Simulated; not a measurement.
# GeSiNH: results and run times by method

GeSiNH has 4 atoms, and is taken here as neutral and with spin multiplicity 3, which need not be its ground state. A run at the CCSDT(Q)/cc-pVDZ level (64 basis functions) needed 1.7 min, on 1 thread of an Arm Neoverse V1.

Neighbour distances: Ge–Si 2.51 Å, Ge–N 2.08 Å, Si–N 1.63 Å, N–H 1.01 Å. Single points, run with an electronic-structure code. Settings: unrestricted. Each run used 1 thread of an Arm Neoverse V1.

| Method | Basis | Energy (hartree) | Correlation energy (hartree) | Dipole (D) | Wall time | Notes |
| --- | --- | --- | --- | --- | --- | --- |
| PBE | cc-pVDZ (64 functions) | −2421.23509 | – | – | 4.1 s |  |
| r²SCAN | cc-pVDZ (64 functions) | −2421.68784 | – | 2.00 | 10 s | also forces |
| HF | cc-pVDZ (64 functions) | −2419.24770 | – | – | 2.6 s |  |
| B3LYP | cc-pVDZ (64 functions) | −2421.81840 | – | – | 3.8 s |  |
| r²SCAN0 | cc-pVDZ (64 functions) | −2421.65526 | – | – | 8.5 s |  |
| ωB97X-V | cc-pVDZ (64 functions) | −2421.48451 | – | – | 14 s |  |
| B2PLYP | cc-pVDZ (64 functions) | −2421.16092 | – | – | 5.5 s | 20 frozen orbitals |
| MP2 | 6-31G (53 functions) | −2419.06533 | −0.18971 | – | 3.6 s | 20 frozen orbitals; also forces |
| RPA@PBE | cc-pVDZ (64 functions) | −2419.72482 | −0.51644 | – | 5.5 s | 20 frozen orbitals |
| CCSD(T) | cc-pVDZ (64 functions) | −2419.59302 | −0.34532 | – | 26 s | 20 frozen orbitals; also forces |
| CCSDT(Q) | cc-pVDZ (64 functions) | −2419.59584 | −0.34813 | – | 1.7 min | 20 frozen orbitals |

No ratio to PBE/cc-pVDZ is drawn for the higher levels, because of different settings or searches for a lower state. CCSDT(Q)/cc-pVDZ lies 2.82 millihartree below CCSD(T)/cc-pVDZ.

The CCSDT(Q)/cc-pVDZ run was launched with `dft run in.yaml --threads 1 --pin off --events-out ev --progress --plain --max-ram 2393MiB`.

Times are wall-clock times, each measured once on a shared host, where other jobs can slow it. The times of the program are those of a development build of December 2026. Unless noted, its times include a search for a lower state from other starts. The results hold for the settings shown, and need not be converged.
